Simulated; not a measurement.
# How long does r²SCAN take for YZn3?

The system is a crystal of composition YZn3. A relaxation of cell and atoms at the r²SCAN level (16 atoms, 5×7×3 k mesh) took 2.1 min, on 6 threads of an Intel Xeon Platinum 8259CL (Cascade Lake). Every run below took under five minutes.

Starting cell: 16 atoms, space group Pnma, edges of 6.690, 4.405 and 10.111 Å, angles of 90°, 18.62 Å³ per atom. Relaxations of cell and atoms, run with an electronic-structure code. Settings: no spin polarisation.
- PBE (plane waves to 420 eV with PAW; 6×8×4 mesh): 4.2 min on 4 threads of an Intel Xeon Platinum 8259CL (Cascade Lake); relaxed volume 18.52 Å³/atom, no gap
- r²SCAN (plane waves to 500 eV with PAW (an earlier set); 5×7×3 mesh): 2.1 min on 6 threads of an Intel Xeon Platinum 8259CL (Cascade Lake); relaxed volume 18.03 Å³/atom, no gap

No cost ratio is given, since the runs differ in hardware and settings.

The r²SCAN run was launched with `dft run input.yaml --threads 6 --pin off --max-ram 14336MiB --backend cpu --events-out ev --progress --plain --runs-dir out`.

Each time is the wall time of a single run on a host shared with other jobs, which makes it rough. The times of the program are those of a development build of December 2026. Results belong to these settings; their convergence is not shown here.
